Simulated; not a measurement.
# What r²SCAN and CCSD(T) cost for C2H9AlN

C2H9AlN (SMILES C[CH2][AlH][NH3+]) has 13 atoms, and is taken here with a charge of +1 and with spin multiplicity 1. A run at the CCSD(T)/def2-SVP level (105 basis functions) took 5.4 s, on 2 threads of an Intel Xeon at 2.7 GHz. Every run below took under ten seconds.

Neighbour distances include: Al–N 2.02 Å, Al–C 1.93 Å, C–C 1.53 Å, Al–H 1.57 Å. Single points, run with an electronic-structure code. Each run used 2 threads of an Intel Xeon at 2.7 GHz.

| Method | Basis | Energy (hartree) | Correlation energy (hartree) | HOMO–LUMO gap (eV) | Wall time | Notes |
| --- | --- | --- | --- | --- | --- | --- |
| PBE0 | def2-TZVPD (235 functions) | −378.37591 | – | 6.45 | 7.2 s | also forces |
| MP2 | def2-TZVPP (261 functions) | −377.86700 | −0.64978 | – | 5.4 s | 8 frozen orbitals |
| CCSD(T) | def2-SVP (105 functions) | −377.58126 | −0.60027 | – | 5.4 s | 8 frozen orbitals |

No ratio to PBE0/def2-TZVPD is drawn for MP2/def2-TZVPP or CCSD(T)/def2-SVP, since the runs differ in settings.

Another geometry was used too. Neighbour distances include: Al–N 2.02 Å, Al–C 1.96 Å, C–C 1.55 Å, Al–H 1.52 Å. Single point, run with an electronic-structure code. Settings: def2-SVP (105 functions); no search from other starts. r²SCAN-D4 took 2.2 s on 2 threads of an Intel Xeon at 2.7 GHz. Result: energy −378.30094 hartree.

The CCSD(T)/def2-SVP run was launched with `dft run input.yaml --threads 2 --pin off --max-ram 4350MiB --events-out events.jsonl --progress --plain --runs-dir runs`.

Each time is the wall time of a single run on a shared host, where other jobs can slow it. The times of the program are those of a development build of December 2026. Unless noted, its times include a search for a lower state from other starts. Results belong to these settings; their convergence is not shown here.
